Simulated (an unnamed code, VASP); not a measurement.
# Cs2TlF3 at 2 levels of theory: results, times and hardware

The system is a crystal of composition Cs2TlF3. A relaxation of cell and atoms at the r²SCAN+rVV10 level (6 atoms, 6×6×2 k mesh) finished in 31 min in VASP, with 1 MPI rank on an Intel Xeon 6975P-C (Granite Rapids).

Starting cell: 6 atoms, space group P-3m1, edges of 4.110, 4.110 and 10.053 Å, angles of 90°, 90° and 120°, 24.51 Å³ per atom. Relaxation of cell and atoms, run with VASP 6.6.1. Settings: plane waves to 600 eV with PAW (Cs_sv, F, Tl_d); a 6×6×2 k mesh; no spin polarisation. r²SCAN+rVV10 took 31 min with 1 MPI rank on an Intel Xeon 6975P-C (Granite Rapids). Result: relaxed volume 24.44 Å³/atom, gap 4.09 eV.

The time of r²SCAN+rVV10 includes a first step with PBE, which took 37 s.

Starting cell: 6 atoms, space group P-3m1, edges of 4.288, 4.288 and 10.605 Å, angles of 90°, 90° and 120°, 28.15 Å³ per atom. Relaxation of cell and atoms, computed with the unnamed code. Settings: plane waves to 420 eV with PAW; a 6×6×2 k mesh; no spin polarisation; PBEsol. Result: relaxed volume 24.52 Å³/atom, gap 3.66 eV.

Each step of the r²SCAN+rVV10 run was launched with `mpirun -np 1 vasp_std > vasp.out`.

Times are wall-clock times, each measured once on a shared host, where other jobs can slow it. Gaps are read on the k mesh, which can miss the band edges. Results belong to these settings; their convergence is not shown here.
